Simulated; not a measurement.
# Timings for C4H6Cl2S: r²SCAN, CCSD(T) and more

C4H6Cl2S (SMILES CCC(=S)C(Cl)Cl) has 13 atoms, and is taken here as neutral and with spin multiplicity 1. A run at the CCSD(T)/def2-SVP level (140 basis functions) needed 24 s, on 4 threads of an Arm Neoverse V1. Every run below took under a minute.

Neighbour distances: C–Cl 1.80 Å, C–S 1.63 Å, C–C 1.51 to 1.54 Å, C–H 1.09 to 1.10 Å. Single points, computed with an electronic-structure code. Each run used 4 threads of an Arm Neoverse V1.
- MP2 (def2-TZVPP, 334 functions; 19 frozen orbitals): 12 s; energy −1472.78611 hartree, correlation energy −1.23001 hartree
- CCSD(T) (def2-SVP, 140 functions; 19 frozen orbitals): 24 s; energy −1471.99487 hartree, correlation energy −1.06425 hartree

No cost ratio is given, since the runs differ in settings.

Another geometry was used too. Neighbour distances: C–Cl 1.78 to 1.79 Å, C–S 1.62 Å, C–C 1.49 to 1.53 Å, C–H 1.09 Å. Single point, computed with an electronic-structure code. Settings: def2-SVP (140 functions); no search from other starts. r²SCAN-D4 took 2.2 s on 4 threads of an Arm Neoverse V1. Result: energy −1473.90497 hartree.

The CCSD(T)/def2-SVP run was launched with `dft run input.yaml --threads 4 --pin off --max-ram 7830MiB --events-out events.jsonl --progress --plain --runs-dir runs`.

Times are wall-clock times, each measured once on a shared host, where other jobs can slow it. The times of the program are those of a development build of December 2026. Unless noted, its times include a search for a lower state from other starts. The results hold for the settings shown, and need not be converged.
